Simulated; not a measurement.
# How long does CCSD(T) take for CH4Al?

CH4Al has 6 atoms, and is taken here as neutral and with spin multiplicity 2. A run at the CCSD(T)/def2-TZVPP level (129 basis functions) needed 19 s, on 2 threads of an Arm Neoverse V2.

Neighbour distances: Al–C 1.83 Å, Al–H 1.58 Å, C–H 1.09 Å, H–H 0.76 Å. No bond of normal length joins CH2Al and H2, which come within 2.21 Å. Single points, run with an electronic-structure code. Settings: def2-TZVPP (129 functions); unrestricted. Hardware for each run: 2 threads of an Arm Neoverse V2.

| Method | Energy (hartree) | Correlation energy (hartree) | Wall time | Notes |
| --- | --- | --- | --- | --- |
| PBE-D4 | −282.57778 | – | 2.8 s |  |
| r²SCAN-D4 | −282.72192 | – | 5.5 s |  |
| B3LYP-D4 | −282.80880 | – | 2.8 s |  |
| PBE0-D4 | −282.60391 | – | 3.5 s |  |
| ωB97M-V | −282.71652 | – | 11 s |  |
| CCSD(T) | −282.24181 | −0.26175 | 19 s | 6 frozen orbitals |

No ratio to PBE-D4 is drawn for the higher levels, because of different settings or searches for a lower state. ⟨S²⟩ of the unrestricted determinant reaches 1.57, against 0.75 for a pure spin state. The T1 diagnostic reaches 0.071, so coupled cluster is less dependable here than usual.

The CCSD(T) run was launched with `dft run in.yaml --threads 2 --pin off --events-out ev --progress --plain --max-ram 4352MiB`.

Times are wall-clock times, each measured once on a shared host, where other jobs can slow it. The program was a development build of December 2026, and later builds may differ in speed. Unless noted, its times include a search for a lower state from other starts. The results hold for the settings shown, and need not be converged.
